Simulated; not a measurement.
The cost of calculations on Al7N7H20

Al7N7H20 has 34 atoms, and is taken here as neutral and with spin multiplicity 1. A run at the CCSD(T)/def2-SVP level (324 basis functions) finished in 17 s, on one NVIDIA H100 GPU and 2 threads of an AMD EPYC 7R13 (Zen 3), building on an earlier run. Every run below took under a minute.

Neighbour distances: Al–N 1.90 to 1.98 Å, Al–H 1.60 to 1.63 Å, N–H 1.03 to 1.04 Å. Single points, computed with an electronic-structure code. Settings: no search from other starts; started from an earlier run. Hardware for each run: one NVIDIA H100 GPU and 2 threads of an AMD EPYC 7R13 (Zen 3).

Method     Basis                      Energy (hartree)  Correlation energy (hartree)  HOMO–LUMO gap (eV)  Dipole (D)  Wall time  Notes
PBE-D4     def2-TZVP (596 functions)  −2091.77127       –                             4.95                –           7.0 s      density fitting
r²SCAN-D4  def2-TZVP (596 functions)  −2092.82484       –                             5.76                4.00        12 s       density fitting; also forces
BHLYP-D4   def2-TZVP (596 functions)  −2093.06065       –                             8.78                –           7.0 s      density fitting
HSE06-D4   def2-TZVP (596 functions)  −2091.91136       –                             6.18                –           9.5 s      density fitting
PBE0-D4    def2-TZVP (596 functions)  −2091.97799       –                             6.94                4.00        6.0 s      density fitting; also forces
B2PLYP     def2-TZVP (596 functions)  −2092.04872       –                             –                   –           11 s       42 frozen orbitals; density fitting
MP2        def2-TZVP (596 functions)  −2089.15820       −2.05767                      –                   –           11 s       42 frozen orbitals
RPA@PBE    def2-TZVP (596 functions)  −2090.35926       −3.43950                      –                   –           12 s       42 frozen orbitals
CCSD(T)    def2-SVP (324 functions)   −2087.96982       −1.89196                      –                   –           17 s       42 frozen orbitals

No ratio to PBE-D4/def2-TZVP is drawn for the higher levels, because of different settings or a start from an earlier run. A busy host probably lengthened the runs of PBE-D4/def2-TZVP, HSE06-D4/def2-TZVP and B2PLYP/def2-TZVP.

The CCSD(T)/def2-SVP run was launched with:
    dft run in.yaml --threads 2 --pin off --events-out ev --progress --plain --max-ram 32768MiB --backend cuda --devices 0, --max-vram 18GiB

Each time is the wall time of a single run on a shared host, where other jobs can slow it. Other jobs may have used the GPU too. The times of the program are those of a development build of December 2026. Results belong to these settings; their convergence is not shown here.
